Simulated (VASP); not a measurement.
# Timings for PaTl: PBE, r²SCAN and more

The system is a crystal of composition PaTl. A run at the r²SCAN level (2 atoms, 10×10×10 k mesh) needed 11 min in VASP, with 1 MPI rank on an Intel Xeon.

Cell: 2 atoms, space group Pm-3m, edges of 3.799 Å, angles of 90°, 27.42 Å³ per atom. Single points with populations, run with VASP 6.6.1. Settings: a 10×10×10 k mesh; spin-polarised. Each one ran with 1 MPI rank on an Intel Xeon.

| Method | Basis | Gap (eV) | Pressure (GPa) | Net moment (μB) | Wall time | Notes |
| --- | --- | --- | --- | --- | --- | --- |
| LDA | PAW (Pa, Tl_d), 500 eV | none | −7.1 | 0.26 | 3.1 min |  |
| PBE | PAW (Pa, Tl_d), 500 eV | none | −0.1 | 1.59 | 96 s |  |
| r²SCAN | PAW (Pa, Tl_d), 800 eV | none | 0.9 | 2.26 | 11 min | also fields on a grid |

No ratio to PBE is drawn for r²SCAN, since the runs differ in settings. The time of r²SCAN includes a first step with PBE, which took 2.3 min.

Each step of the r²SCAN run was launched with `mpirun -np 1 vasp_std > vasp.out`.

Each time is the wall time of a single run on a shared host, where other jobs can slow it. Results belong to these settings; their convergence is not shown here.
